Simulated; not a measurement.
# Timings for CH5BOSi: PBE, CCSD(T) and more

CH5BOSi (SMILES C=[SiH]BO) has 9 atoms, and is taken here as neutral and with spin multiplicity 1. A run at the CCSD(T)/def2-TZVPP level (205 basis functions) needed 86 s, on 2 threads of an Arm Neoverse V1.

Neighbour distances include: Si–C 1.71 Å, B–Si 2.01 Å, B–O 1.35 Å, Si–H 1.49 Å. Single points, computed with an electronic-structure code. Settings: def2-TZVPP (205 functions). Hardware for each run: 2 threads of an Arm Neoverse V1.

| Method | Energy (hartree) | Correlation energy (hartree) | HOMO–LUMO gap (eV) | Wall time | Notes |
| --- | --- | --- | --- | --- | --- |
| PBE-D4 | −430.40573 | – | – | 2.5 s |  |
| r²SCAN-D4 | −430.62191 | – | – | 5.5 s |  |
| B3LYP-D4 | −430.77046 | – | – | 3.0 s |  |
| PBE0-D4 | −430.44127 | – | 4.35 | 3.4 s |  |
| ωB97M-V | −430.64361 | – | – | 11 s |  |
| CCSD(T) | −429.99533 | −0.69139 | – | 86 s | 8 frozen orbitals |

On like hardware and at like settings, r²SCAN-D4 took about 2.2 times as long as PBE-D4, ωB97M-V about 4.2 times and CCSD(T) about 34 times.

The CCSD(T) run was launched with `dft run in.yaml --threads 2 --pin off --events-out ev --progress --plain --max-ram 4352MiB`.

Times are wall-clock times, each measured once on a shared host, where other jobs can slow it. The times of the program are those of a development build of December 2026. Unless noted, its times include a search for a lower state from other starts. The results hold for the settings shown, and need not be converged.
